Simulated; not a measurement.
What HF and r²SCAN cost for C3H9ClOSi2

C3H9ClOSi2 (SMILES CC1[SiH2]O[SiH2]C1Cl) has 16 atoms, and is taken here as neutral and with spin multiplicity 1. A run at the r²SCAN-D4/def2-SVP level (155 basis functions) took 4.2 s, on 4 threads of an Arm Neoverse N1.

Neighbour distances include: C–Cl 1.79 Å, Si–O 1.63 to 1.65 Å, Si–C 1.92 Å, C–C 1.52 to 1.53 Å. Single points, computed with an electronic-structure code. Each run used 4 threads of an Arm Neoverse N1.

Method     Basis                     Energy (hartree)  Wall time  Notes
r²SCAN-D4  def2-SVP (155 functions)  −1233.55881       4.2 s      no search from other starts
HF         STO-3G (56 functions)     −1217.17513       0.40 s

No ratio is drawn from the two times, since the runs differ in settings.

The r²SCAN-D4/def2-SVP run was launched with:
    dft run input.yaml --threads 4 --pin off --max-ram 7830MiB --events-out events.jsonl --progress --plain --runs-dir runs

Each time is the wall time of a single run on a shared host, where other jobs can slow it. The program was a development build of December 2026, and later builds may differ in speed. Unless noted, its times include a search for a lower state from other starts. Results belong to these settings; their convergence is not shown here.
